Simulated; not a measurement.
# How long does r²SCAN take for CHAlFO?

CHAlFO (SMILES [O-][Al+][CH-]F) has 5 atoms, and is taken here with a charge of −1 and with spin multiplicity 1. A run at the r²SCAN-D4/def2-SVPD level (98 basis functions) took 6.0 s, on 1 thread of an Intel Xeon at 2.5 GHz (Skylake/Cascade Lake).

Neighbour distances: Al–O 1.59 Å, Al–C 1.96 Å, C–F 1.47 Å, C–H 1.12 Å. Single points, run with an electronic-structure code. Each run used 1 thread of an Intel Xeon at 2.5 GHz (Skylake/Cascade Lake).
- r²SCAN-D4 (def2-SVPD, 98 functions; no search from other starts): 6.0 s; energy −455.82600 hartree
- HF (STO-3G, 25 functions): 0.48 s; energy −448.54771 hartree

No cost ratio is given, since the runs differ in settings.

The r²SCAN-D4/def2-SVPD run was launched with `dft run input.yaml --threads 1 --pin off --max-ram 2610MiB --events-out events.jsonl --progress --plain --runs-dir runs`.

Each time is the wall time of a single run on a host shared with other jobs, which makes it rough. The times of the program are those of a development build of December 2026. Unless noted, its times include a search for a lower state from other starts. Results belong to these settings; their convergence is not shown here.
